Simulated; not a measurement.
# What r²SCAN and B97 cost for C5H5NO

C5H5NO (SMILES O=Cc1ccc[nH]1) has 12 atoms, and is taken here as neutral and with spin multiplicity 3, which need not be its ground state. A run at the B97/def2-SVP level (123 basis functions) took 20 s, on 2 threads of an AMD EPYC 7R13 (Zen 3). Every run below took under a minute.

Neighbour distances include: C–O 1.21 Å, C–N 1.35 to 1.37 Å, C–C 1.38 to 1.44 Å, N–H 1.01 Å. Single point with forces, computed with an electronic-structure code. Settings: def2-SVPD (183 functions); unrestricted; no search from other starts. r²SCAN-D3(BJ) took 14 s on 2 threads of an AMD EPYC 7R13 (Zen 3). Result: energy −322.99484 hartree, dipole 4.29 D.

Another geometry was used too. Neighbour distances include: C–O 1.23 Å, C–N 1.22 to 1.35 Å, C–C 1.18 to 1.54 Å, N–H 0.89 Å. The geometry need not be a minimum. Single point with forces, computed with an electronic-structure code. Settings: def2-SVP (123 functions); unrestricted. B97 took 20 s on 2 threads of an AMD EPYC 7R13 (Zen 3). Result: energy −322.86563 hartree, dipole 5.13 D.

The B97/def2-SVP run was launched with `dft run in.yaml --threads 2 --pin off --events-out ev --progress --plain --max-ram 22528MiB --backend cpu`.

Times are wall-clock times, each measured once on a host shared with other jobs, which makes it rough. The program was a development build of December 2026, and later builds may differ in speed. Unless noted, its times include a search for a lower state from other starts. The results hold for the settings shown, and need not be converged.
